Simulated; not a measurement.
What PBE and CCSD(T) cost for C2H10B4Si

C2H10B4Si has 17 atoms, and is taken here as neutral and with spin multiplicity 1. A run at the CCSD(T)/def2-SVP level (152 basis functions) finished in 29 s, on 4 threads of an Arm Neoverse V1, building on an earlier run. Every run below took under a minute.

Neighbour distances include: Si–C 1.89 Å, C–C 1.44 Å, B–C 1.53 to 1.75 Å, B–B 1.75 to 1.79 Å. Single points, computed with an electronic-structure code. Settings: no search from other starts; started from an earlier run. Each one ran with 4 threads of an Arm Neoverse V1.

Method        Basis                      Energy (hartree)  Correlation energy (hartree)  HOMO–LUMO gap (eV)  Dipole (D)  Wall time  Notes
LDA           def2-TZVP (283 functions)  −468.12802        –                             4.71                –           2.5 s
PBE-D4        def2-TZVP (283 functions)  −470.76896        –                             4.73                0.95        5.0 s      also forces
r²SCAN-D4     def2-TZVP (283 functions)  −471.04970        –                             5.08                –           8.5 s
CAM-B3LYP-D4  def2-TZVP (283 functions)  −471.07074        –                             9.02                –           6.5 s
PBE0-D4       def2-TZVP (283 functions)  −470.84106        –                             6.67                –           7.0 s
PBE-QIDH      def2-TZVP (283 functions)  −470.70390        –                             –                   –           11 s       11 frozen orbitals
MP2           def2-TZVP (283 functions)  −470.14781        −0.89633                      –                   –           6.0 s      11 frozen orbitals
CCSD(T)       def2-SVP (152 functions)   −469.83814        −0.87187                      –                   –           29 s       11 frozen orbitals

No ratio to PBE-D4/def2-TZVP is drawn for the higher levels, since the runs differ in settings.

The CCSD(T)/def2-SVP run was launched with:
    dft run in.yaml --threads 4 --pin off --events-out ev --progress --plain --max-ram 4787MiB

Each time is the wall time of a single run on a shared host, where other jobs can slow it. The times of the program are those of a development build of December 2026. The results hold for the settings shown, and need not be converged.
